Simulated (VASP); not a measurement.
# How long does r²SCAN take for DyH3O3?

The system is a crystal of composition DyH3O3. A run at the r²SCAN level (14 atoms, 4×4×6 k mesh) finished in 21 min in VASP, with 4 MPI ranks on an Intel Xeon 6975P-C (Granite Rapids).

Cell: 14 atoms, space group P6_3/m, edges of 6.251, 6.251 and 3.521 Å, angles of 90°, 90° and 120°, 8.51 Å³ per atom. Single points with forces, stress, populations and field gradients, computed with VASP 6.6.1. Settings: a 4×4×6 k mesh; spin-polarised.

| Method | Basis | Gap (eV) | Pressure (GPa) | Largest force (eV/Å) | Net moment (μB) | Wall time | Hardware |
| --- | --- | --- | --- | --- | --- | --- | --- |
| PBE | PAW (Dy, H, O), 520 eV | 0.45 | 5.9 | 0.401 | 0.00 | 17 min | 1 MPI rank, Intel Xeon Platinum 8259CL (Cascade Lake) |
| r²SCAN | PAW (Dy, H, O), 800 eV | 1.43 | 2.4 | 0.099 | 10.00 | 21 min | 4 MPI ranks, Intel Xeon 6975P-C (Granite Rapids) |

No ratio is drawn from the two times, since the runs differ in hardware and settings. The time of r²SCAN includes a first step with PBE, which took 7.4 min.

Each step of the r²SCAN run was launched with `mpirun -np 4 vasp_std > vasp.out`.

Times are wall-clock times, each measured once on a host shared with other jobs, which makes it rough. Gaps are read on the k mesh, which can miss the band edges. Some runs may not have reached the lowest state. The results hold for the settings shown, and need not be converged.
